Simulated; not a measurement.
# The cost of calculations on Pb33Te31

The system is a supercell of composition Pb33Te31 with a charge of −2 per cell. A run at the HSE06 level (64 atoms, 1×1×1 shifted k mesh) took 64 s, on one NVIDIA GB200 GPU and 8 threads of an Arm Neoverse V2. Every run below took under five minutes.

Cell: 64 atoms, edges of 12.880 Å, angles of 90°, 33.39 Å³ per atom. Single point with forces, populations and analysis of states, computed with an electronic-structure code. Settings: plane waves to 420 eV with PAW; a 1×1×1 shifted k mesh; no spin polarisation; symmetry off. HSE06 took 64 s on one NVIDIA GB200 GPU and 8 threads of an Arm Neoverse V2. Result: largest force 0.048 eV/Å.

At one k point in this cell, the results of HSE06 may be off.

Starting cell: 64 atoms, edges of 12.880 Å, angles of 90°, 33.39 Å³ per atom. Its atoms' positions may differ from those above. Relaxation of the atoms, run with an electronic-structure code. Further output: populations. Settings: plane waves to 420 eV with PAW; a 1×1×1 shifted k mesh; no spin polarisation; symmetry off. PBEsol took 5.9 s on one NVIDIA GB200 GPU and 8 threads of an Arm Neoverse V2. Result: gap 0.82 eV.

The HSE06 run was launched with `dft run in.yaml --threads 8 --pin off --max-ram 118750MiB --runs-dir r --events-out ev --progress --plain --backend cuda --devices 0, --max-vram 170GiB`.

Times are wall-clock times, each measured once on a host shared with other jobs, which makes it rough. Other jobs may have used the GPU too. The program was a development build of December 2026, and later builds may differ in speed. Gaps lie between the cell's highest filled and lowest empty level on the k mesh. The results hold for the settings shown, and need not be converged.
